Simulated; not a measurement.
# What PBE and CCSD(T) cost for SiOF2

SiOF2 has 4 atoms, and is taken here as neutral and with spin multiplicity 1. A run at the CCSD(T)/def2-TZVPP level (135 basis functions) finished in 18 s, on 2 threads of an Arm Neoverse V1.

Neighbour distances: Si–F 1.60 Å, Si–O 1.75 Å, O–F 1.45 Å. Single points, computed with an electronic-structure code. Settings: def2-TZVPP (135 functions). Each run used 2 threads of an Arm Neoverse V1.
- PBE-D4: 1.1 s; energy −564.06841 hartree
- r²SCAN-D4: 2.3 s; energy −564.32212 hartree
- B3LYP-D4: 1.4 s; energy −564.49100 hartree
- PBE0-D4: 1.4 s; energy −564.07483 hartree, HOMO–LUMO gap 5.25 eV
- ωB97M-V: 4.0 s; energy −564.39416 hartree
- CCSD(T) (8 frozen orbitals): 18 s; energy −563.59973 hartree, correlation energy −0.87702 hartree

On like hardware and at like settings, r²SCAN-D4 took about 2.2 times as long as PBE-D4, ωB97M-V about 3.8 times and CCSD(T) about 17 times.

The CCSD(T) run was launched with `dft run in.yaml --threads 2 --pin off --events-out ev --progress --plain --max-ram 4352MiB`.

Each time is the wall time of a single run on a shared host, where other jobs can slow it. The program was a development build of December 2026, and later builds may differ in speed. Unless noted, its times include a search for a lower state from other starts. The results hold for the settings shown, and need not be converged.
